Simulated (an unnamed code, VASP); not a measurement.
The cost of calculations on Ga8AlN9

The system is an interface cell of composition Ga8AlN9. A run at the HSE06 level (18 atoms, 4×4×1 k mesh) needed 22 min in VASP, on one NVIDIA H100 GPU and 4 MPI ranks on an AMD EPYC 7R13 (Zen 3).

Cell: 18 atoms, edges of 3.181, 3.181 and 23.269 Å, angles of 90°, 90° and 120°. Single point with forces and stress, computed with VASP 6.6.1. Settings: plane waves to 520 eV with PAW (Al, Ga_d, N); a 4×4×1 k mesh; no spin polarisation. HSE06 (PRECFOCK = Fast) took 22 min on one NVIDIA H100 GPU and 4 MPI ranks on an AMD EPYC 7R13 (Zen 3). Result: gap 3.16 eV, largest force 0.093 eV/Å.

The time of HSE06 includes a first step with PBE, which took 45 s. A busy host probably lengthened the run of HSE06.

Another structure of this composition, at the start: 18 atoms, edges of 3.181, 3.181 and 23.251 Å, angles of 90°, 90° and 120°. Relaxation of the atoms and part of the cell, run with the unnamed code. Further output: populations. Settings: plane waves to 420 eV with PAW; a 6×6×1 k mesh; no spin polarisation; PBEsol. Result: gap 1.83 eV.

Each step of the HSE06 run was launched with:
    mpirun -np 4 vasp_std > vasp.out

Each time is the wall time of a single run on a host shared with other jobs, which makes it rough. Other jobs may have used the GPU too. Gaps lie between the cell's highest filled and lowest empty level on the k mesh. The results hold for the settings shown, and need not be converged.
